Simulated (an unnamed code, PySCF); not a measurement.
# The cost of calculations on C3H8GeN2

C3H8GeN2 (SMILES [GeH3][N]1CCC=N1) has 14 atoms, and is taken here as neutral and with spin multiplicity 1. A TDDFT calculation at the PBE0/def2-SVPD level (202 basis functions) took 35 s in PySCF, on 1 thread of an Arm Neoverse V1.

Neighbour distances include: Ge–N 1.81 Å, N–N 1.35 Å, C–N 1.27 to 1.47 Å, C–C 1.51 to 1.54 Å. TDDFT calculations with polarisability, run with PySCF 2.14.0 (with in-house routines). Settings: def2-SVPD (202 functions); density fitting. Hardware for each run: 1 thread of an Arm Neoverse V1.

| Method | Lowest singlet excitation (eV) | HOMO–LUMO gap (eV) | Wall time | Notes |
| --- | --- | --- | --- | --- |
| KT2 | 4.27 | 4.09 | 35 s | 6 singlets |
| PBE0 | 4.96 | 6.15 | 35 s | 6 singlets and 2 triplets; also fields on a grid |

No cost ratio is given, since the runs differ in settings.

Neighbour distances include: Ge–N 1.81 Å, N–N 1.35 Å, C–N 1.27 to 1.47 Å, C–C 1.51 to 1.54 Å. Single point, computed with the unnamed code. Settings: def2-SVP (142 functions); no search from other starts. r²SCAN-D4 result: energy −2305.02087 hartree.

The r²SCAN-D4/def2-SVP run was launched with `dft run input.yaml --threads 4 --pin off --max-ram 7830MiB --events-out events.jsonl --progress --plain --runs-dir runs`.

Each time is the wall time of a single run on a shared host, where other jobs can slow it. The unnamed code was a development build of December 2026. The results hold for the settings shown, and need not be converged.
